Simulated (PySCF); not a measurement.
# How long does PBE0 take for C4H7FO?

C4H7FO (SMILES C=C(F)OCC) has 13 atoms, and is taken here as neutral and with spin multiplicity 1. An NMR calculation at the PBE0/pcSseg-1 level (137 basis functions) needed 24 s in PySCF, on 1 thread of an Arm Neoverse N1. Every run below took under a minute.

Neighbour distances: C–F 1.35 Å, C–O 1.33 to 1.43 Å, C–C 1.32 to 1.52 Å, C–H 1.07 to 1.10 Å. NMR calculations, run with PySCF 2.14.0 (with in-house routines). Settings: pcSseg-1 (137 functions); density fitting. Each run used 1 thread of an Arm Neoverse N1.

| Method | Mean C shielding (ppm) | Mean H shielding (ppm) | HOMO–LUMO gap (eV) | Wall time | Notes |
| --- | --- | --- | --- | --- | --- |
| PW91 | 102.4 | 28.91 | 5.44 | 23 s |  |
| PBE0 | 107.4 | 28.95 | 7.75 | 24 s | also field gradients and fields on a grid |

No cost ratio is given, since the runs differ in settings.

Each time is the wall time of a single run on a host shared with other jobs, which makes it rough. Results belong to these settings; their convergence is not shown here.
